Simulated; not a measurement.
# C4H10BNSi at 2 levels of theory: results, times and hardware

C4H10BNSi (SMILES C=CB(C)[SiH2]N=C) has 17 atoms, and is taken here as neutral and with spin multiplicity 1. A geometry optimisation at the B3LYP/STO-3G level (49 basis functions) needed 2.8 min, on 1 thread of an Arm Neoverse V1. Every run below took under five minutes.

Neighbour distances at the start include: Si–N 1.80 Å, B–Si 1.93 Å, C–N 1.27 Å, C–C 1.40 Å. Geometry optimisations, run with an electronic-structure code. Settings: STO-3G (49 functions).

| Method | Energy (hartree) | Dipole (D) | Wall time | Hardware |
| --- | --- | --- | --- | --- |
| PBE | −520.72801 | 1.67 | 2.3 min | 1 thread, Intel Xeon 6975P-C (Granite Rapids) |
| B3LYP | −521.21906 | 1.75 | 2.8 min | 1 thread, Arm Neoverse V1 |

No cost ratio is given, since the runs differ in hardware and settings.

The B3LYP run was launched with `dft run input.yaml --threads 1 --pin off --max-ram 2048MiB --backend cpu --events-out ev --progress --plain --runs-dir out`.

Each time is the wall time of a single run on a shared host, where other jobs can slow it. The program was a development build of December 2026, and later builds may differ in speed. Unless noted, its times include a search for a lower state from other starts. The results hold for the settings shown, and need not be converged.
